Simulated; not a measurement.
# Timings for C3H8GeOS: r²SCAN, CCSD(T) and more

C3H8GeOS (SMILES C=C[O][GeH2][S]C) has 14 atoms, and is taken here as neutral and with spin multiplicity 1. A run at the CCSD(T)/def2-SVP level (146 basis functions) took 36 s, on 4 threads of an Arm Neoverse V1. Every run below took under a minute.

Neighbour distances include: Ge–S 2.21 Å, Ge–O 1.80 Å, C–S 1.82 Å, C–O 1.35 Å. Single points, run with an electronic-structure code. Each run used 4 threads of an Arm Neoverse V1.

| Method | Basis | Energy (hartree) | Correlation energy (hartree) | Wall time | Notes |
| --- | --- | --- | --- | --- | --- |
| MP2 | def2-TZVPP (326 functions) | −2667.29422 | −1.16833 | 9.6 s | 18 frozen orbitals |
| CCSD(T) | def2-SVP (146 functions) | −2666.53809 | −1.04265 | 36 s | 18 frozen orbitals |

No cost ratio is given, since the runs differ in settings.

Another geometry was used too. Neighbour distances include: Ge–S 2.21 Å, Ge–O 1.77 Å, C–S 1.83 Å, C–O 1.36 Å. Single point, computed with an electronic-structure code. Settings: def2-SVP (146 functions); no search from other starts. r²SCAN-D4 took 2.3 s on 4 threads of an Arm Neoverse V1. Result: energy −2668.88381 hartree.

The CCSD(T)/def2-SVP run was launched with `dft run input.yaml --threads 4 --pin off --max-ram 7830MiB --events-out events.jsonl --progress --plain --runs-dir runs`.

Each time is the wall time of a single run on a host shared with other jobs, which makes it rough. The times of the program are those of a development build of December 2026. Unless noted, its times include a search for a lower state from other starts. Results belong to these settings; their convergence is not shown here.
